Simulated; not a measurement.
# What PBE and PBE0 cost for C4H7F3O2

C4H7F3O2 (SMILES C1CO1.OCC(F)(F)F) has 16 atoms, and is taken here as neutral and with spin multiplicity 1. A geometry optimisation at the PBE0-D4/def2-TZVP level (321 basis functions) took 6.7 min, on 4 threads of an Intel Xeon at 2.5 GHz (Skylake/Cascade Lake).

Neighbour distances at the start include: C–F 1.35 to 1.37 Å, C–O 1.39 to 1.44 Å, C–C 1.47 to 1.53 Å, O–H 0.99 Å. No bond of normal length joins C2H4O and C2H3F3O, which come within 1.81 Å. Geometry optimisations, run with an electronic-structure code. Hardware for each run: 4 threads of an Intel Xeon at 2.5 GHz (Skylake/Cascade Lake).

| Method | Basis | Energy (hartree) | Dipole (D) | Wall time |
| --- | --- | --- | --- | --- |
| PBE-D4 | def2-SVP (161 functions) | −605.48815 | 1.32 | 31 s |
| HF | 6-31G* (149 functions) | −603.54207 | 2.95 | 1.9 min |
| PBE0-D4 | def2-TZVP (321 functions) | −606.21647 | 2.54 | 6.7 min |

No ratio to PBE-D4/def2-SVP is drawn for PBE0-D4/def2-TZVP, since the runs differ in settings.

The PBE0-D4/def2-TZVP run was launched with `dft run input.yaml --threads 4 --pin off --max-ram 10240MiB --backend cpu --events-out ev --progress --plain --runs-dir out`.

Times are wall-clock times, each measured once on a host shared with other jobs, which makes it rough. The program was a development build of December 2026, and later builds may differ in speed. Unless noted, its times include a search for a lower state from other starts. Results belong to these settings; their convergence is not shown here.
